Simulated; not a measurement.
Timings for CH4BClF2: PBE, CCSD(T) and more

CH4BClF2 has 9 atoms, and is taken here as neutral and with spin multiplicity 1. A run at the CCSD(T)/def2-TZVPP level (222 basis functions) took 2.0 min, on 4 threads of an Intel Xeon at 2.5 GHz. Every run below took under five minutes.

Neighbour distances include: B–Cl 2.14 Å, B–F 1.33 Å, B–C 1.72 Å, Cl–H 1.57 Å. The geometry comes from a search for a transition state. Single points, run with an electronic-structure code. Each one ran with 4 threads of an Intel Xeon at 2.5 GHz.

Method     Basis                       Energy (hartree)  Correlation energy (hartree)  HOMO–LUMO gap (eV)  Wall time  Notes
LDA        def2-TZVPP (222 functions)  −722.05909        –                             –                   3.1 s
PBE-D4     def2-TZVPP (222 functions)  −725.00028        –                             –                   3.8 s
B97M-V     def2-TZVPP (222 functions)  −725.28803        –                             –                   11 s
r²SCAN-D4  def2-TZVPP (222 functions)  −725.32007        –                             –                   6.5 s
HF         STO-3G (33 functions)       −714.76809        –                             –                   0.26 s
B3LYP-D4   def2-TZVPP (222 functions)  −725.49673        –                             –                   4.9 s
PBE0-D4    def2-TZVPP (222 functions)  −725.04572        –                             9.53                6.0 s
ωB97M-V    def2-TZVPP (222 functions)  −725.35491        –                             –                   13 s
B2PLYP     def2-TZVPP (222 functions)  −725.16417        –                             –                   10 s       9 frozen orbitals
MP2        def2-QZVPP (418 functions)  −724.56680        −1.09380                      –                   32 s       9 frozen orbitals
RPA@PBE    def2-TZVPP (222 functions)  −724.96483        −1.57611                      –                   8.0 s      9 frozen orbitals
CCSD(T)    def2-TZVPP (222 functions)  −724.52164        −1.07335                      –                   2.0 min    9 frozen orbitals

With matching settings and hardware, B2PLYP/def2-TZVPP took about 2.6 times as long as PBE-D4/def2-TZVPP, RPA@PBE/def2-TZVPP about 2.1 times and CCSD(T)/def2-TZVPP about 31 times. No ratio to PBE-D4/def2-TZVPP is drawn for MP2/def2-QZVPP, since the runs differ in settings.

The CCSD(T)/def2-TZVPP run was launched with:
    dft run in.yaml --threads 4 --pin off --events-out ev --progress --plain --max-ram 9574MiB

Each time is the wall time of a single run on a host shared with other jobs, which makes it rough. The program was a development build of December 2026, and later builds may differ in speed. Unless noted, its times include a search for a lower state from other starts. Results belong to these settings; their convergence is not shown here.
